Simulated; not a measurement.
# What PBE and CCSD(T) cost for CH4AlMg

CH4AlMg has 7 atoms, and is taken here with a charge of −1 and with spin multiplicity 1. A run at the CCSD(T)/def2-TZVPPD level (188 basis functions) finished in 40 s, on 2 threads of an Arm Neoverse V2.

Neighbour distances include: Mg–Al 2.62 Å, Al–C 1.93 Å, Mg–C 2.20 Å, Al–H 1.65 Å. Single points, computed with an electronic-structure code. Settings: def2-TZVPPD (188 functions). Hardware for each run: 2 threads of an Arm Neoverse V2.

| Method | Energy (hartree) | Correlation energy (hartree) | HOMO–LUMO gap (eV) | Wall time | Notes |
| --- | --- | --- | --- | --- | --- |
| PBE-D4 | −482.69858 | – | – | 1.9 s |  |
| r²SCAN-D4 | −482.93421 | – | – | 3.8 s |  |
| B3LYP-D4 | −483.07309 | – | – | 2.7 s |  |
| PBE0-D4 | −482.74350 | – | 2.95 | 2.5 s |  |
| ωB97M-V | −482.95032 | – | – | 9.0 s |  |
| CCSD(T) | −482.22751 | −0.54424 | – | 40 s | 7 frozen orbitals |

With matching settings and hardware, r²SCAN-D4 took about 1.9 times as long as PBE-D4, ωB97M-V about 4.6 times and CCSD(T) about 21 times.

The CCSD(T) run was launched with `dft run in.yaml --threads 2 --pin off --events-out ev --progress --plain --max-ram 4352MiB`.

Each time is the wall time of a single run on a host shared with other jobs, which makes it rough. The program was a development build of December 2026, and later builds may differ in speed. Unless noted, its times include a search for a lower state from other starts. Results belong to these settings; their convergence is not shown here.
